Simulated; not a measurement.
# What HF and r²SCAN cost for CH4BrFGe

CH4BrFGe has 8 atoms, and is taken here as neutral and with spin multiplicity 1. A run at the r²SCAN-D4/def2-SVP level (112 basis functions) needed 8.8 s, on 2 threads of an AMD EPYC (Zen 3).

Neighbour distances: Ge–F 1.86 Å, Ge–C 2.03 Å, Br–H 1.40 Å, C–H 1.09 Å. No bond of normal length joins CH3FGe and HBr, which come within 2.02 Å. Single points, computed with an electronic-structure code. Each one ran with 2 threads of an AMD EPYC (Zen 3).
- r²SCAN-D4 (def2-SVP, 112 functions; no search from other starts): 8.8 s; energy −4790.77008 hartree
- HF (STO-3G, 50 functions): 3.6 s; energy −4734.13692 hartree

No cost ratio is given, since the runs differ in settings. A busy host probably lengthened the run of HF/STO-3G.

The r²SCAN-D4/def2-SVP run was launched with `dft run input.yaml --threads 2 --pin off --max-ram 4350MiB --events-out events.jsonl --progress --plain --runs-dir runs`.

Each time is the wall time of a single run on a shared host, where other jobs can slow it. The program was a development build of December 2026, and later builds may differ in speed. Unless noted, its times include a search for a lower state from other starts. The results hold for the settings shown, and need not be converged.
